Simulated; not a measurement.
# MgTe2: results and run times by method

MgTe2 has 3 atoms, and is taken here as neutral and with spin multiplicity 5, which need not be its ground state. A run at the CCSD(T)/def2-TZVPP level (132 basis functions) needed 34 s, on 4 threads of an Arm Neoverse V2, building on an earlier run. Every run below took under a minute.

Neighbour distances: Te–Te 3.09 Å, Mg–Te 2.91 Å. Single points, run with an electronic-structure code. Settings: unrestricted; no search from other starts; core potential; started from an earlier run. Hardware for each run: 4 threads of an Arm Neoverse V2.

| Method | Basis | Energy (hartree) | Correlation energy (hartree) | Wall time | Notes |
| --- | --- | --- | --- | --- | --- |
| BLYP-D4 | def2-TZVP (132 functions) | −736.03424 | – | 1.6 s |  |
| PBE-D4 | def2-TZVP (132 functions) | −735.99104 | – | 1.5 s |  |
| r²SCAN-D4 | def2-TZVP (132 functions) | −736.30601 | – | 8.0 s |  |
| HF | def2-TZVP (132 functions) | −733.64600 | – | 3.7 s |  |
| B3LYP-D4 | def2-TZVP (132 functions) | −736.31867 | – | 3.5 s |  |
| BHLYP-D4 | def2-TZVP (132 functions) | −736.00625 | – | 11 s |  |
| PBE0-D4 | def2-TZVP (132 functions) | −736.03705 | – | 4.7 s |  |
| PBE-QIDH | def2-TZVP (132 functions) | −735.66056 | – | 11 s | 9 frozen orbitals |
| MP2 | def2-TZVP (132 functions) | −734.69101 | −1.04501 | 3.7 s | 9 frozen orbitals |
| RPA@PBE | def2-TZVP (132 functions) | −735.00937 | −1.42249 | 3.3 s | 9 frozen orbitals |
| CCSD(T) | def2-TZVPP (132 functions) | −734.67847 | −1.03247 | 34 s | 9 frozen orbitals |

No ratio to PBE-D4/def2-TZVP is drawn for the higher levels, because of different settings or a start from an earlier run.

The CCSD(T)/def2-TZVPP run was launched with `dft run in.yaml --threads 4 --pin off --events-out ev --progress --plain --max-ram 3916MiB`.

Times are wall-clock times, each measured once on a shared host, where other jobs can slow it. The times of the program are those of a development build of December 2026. Results belong to these settings; their convergence is not shown here.
